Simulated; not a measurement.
# The cost of calculations on CH4BMgN

CH4BMgN has 8 atoms, and is taken here as neutral and with spin multiplicity 1. A run at the r²SCAN-D4/def2-SVP level (80 basis functions) finished in 2.7 s, on 2 threads of an Intel Xeon at 2.5 GHz (Skylake/Cascade Lake). Every run below took under ten seconds.

Neighbour distances include: Mg–N 2.64 Å, Mg–C 2.21 Å, C–N 1.32 Å, B–N 1.31 Å. Single points, computed with an electronic-structure code. Each run used 2 threads of an Intel Xeon at 2.5 GHz (Skylake/Cascade Lake).

| Method | Basis | Energy (hartree) | HOMO–LUMO gap (eV) | Wall time | Notes |
| --- | --- | --- | --- | --- | --- |
| r²SCAN-D4 | def2-SVP (80 functions) | −319.89526 | 2.18 | 2.7 s | no search from other starts |
| HF | STO-3G (28 functions) | −314.84190 | – | 0.31 s |  |

No ratio is drawn from the two times, since the runs differ in settings.

The r²SCAN-D4/def2-SVP run was launched with `dft run input.yaml --threads 2 --pin off --max-ram 4350MiB --events-out events.jsonl --progress --plain --runs-dir runs`.

Each time is the wall time of a single run on a host shared with other jobs, which makes it rough. The times of the program are those of a development build of December 2026. Unless noted, its times include a search for a lower state from other starts. The results hold for the settings shown, and need not be converged.
